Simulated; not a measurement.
Timings for Si63C64H: PBE, HSE06 and more

The system is a supercell of composition Si63C64H with a charge of −2 per cell. A run at the HSE06 level (128 atoms, 1×1×1 shifted k mesh) needed 83 s, on one NVIDIA H100 GPU and 4 threads of an AMD EPYC 7R13 (Zen 3), building on an earlier run.

Cell: 128 atoms, edges of 12.388 Å, angles of 60°, 10.50 Å³ per atom. Single points with forces, run with an electronic-structure code. Settings: spin-polarised; total moment held. Each run used one NVIDIA H100 GPU and 4 threads of an AMD EPYC 7R13 (Zen 3).

Method  Basis                         k mesh         Gap (eV)  Largest force (eV/Å)  Net moment (μB)  Wall time  Notes
PBE     PAW (an earlier set), 420 eV  2×2×2 shifted  0.13      0.322                 1.00             30 s       started from an earlier run; also populations, field gradients and analysis of states
r²SCAN  PAW (an earlier set), 500 eV  2×2×2 shifted  0.17      0.217                 1.00             17 s
HSE06   PAW (an earlier set), 420 eV  1×1×1 shifted  –         0.244                 –                83 s       started from an earlier run; also populations, field gradients and analysis of states

No ratio to PBE is drawn for r²SCAN or HSE06, since the runs differ in settings. At one k point in this cell, the results of HSE06 may be off.

Each time is the wall time of a single run on a shared host, where other jobs can slow it. Other jobs may have used the GPU too. The times of the program are those of a development build of December 2026. With spin, its times can include a search for a lower state. Gaps lie between the cell's highest filled and lowest empty level on the k mesh. The results hold for the settings shown, and need not be converged.
